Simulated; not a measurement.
# What r²SCAN and PBE0 cost for CH4BGaO

CH4BGaO has 8 atoms, and is taken here as neutral and with spin multiplicity 3, which need not be its ground state. A run at the PBE0/def2-TZVPD level (204 basis functions) took 24 s, on 2 threads of an Arm Neoverse V1. Every run below took under a minute.

Neighbour distances include: Ga–O 1.83 Å, B–O 1.35 Å, B–C 1.58 Å, C–H 1.10 to 1.11 Å. Single point, computed with an electronic-structure code. Settings: def2-TZVPD (204 functions); unrestricted. PBE0 took 24 s on 2 threads of an Arm Neoverse V1. Result: energy −2065.02129 hartree.

Another geometry was used too. Neighbour distances include: Ga–O 1.78 Å, B–O 1.33 Å, B–C 1.59 Å, C–H 1.09 Å. Single point, computed with an electronic-structure code. Settings: def2-SVP (94 functions); unrestricted; no search from other starts. r²SCAN-D4 took 3.3 s on 2 threads of an Arm Neoverse V1. Result: energy −2064.94862 hartree.

The PBE0/def2-TZVPD run was launched with `dft run input.yaml --threads 2 --pin off --max-ram 4350MiB --events-out events.jsonl --progress --plain --runs-dir runs`.

Each time is the wall time of a single run on a host shared with other jobs, which makes it rough. The program was a development build of December 2026, and later builds may differ in speed. Unless noted, its times include a search for a lower state from other starts. The results hold for the settings shown, and need not be converged.
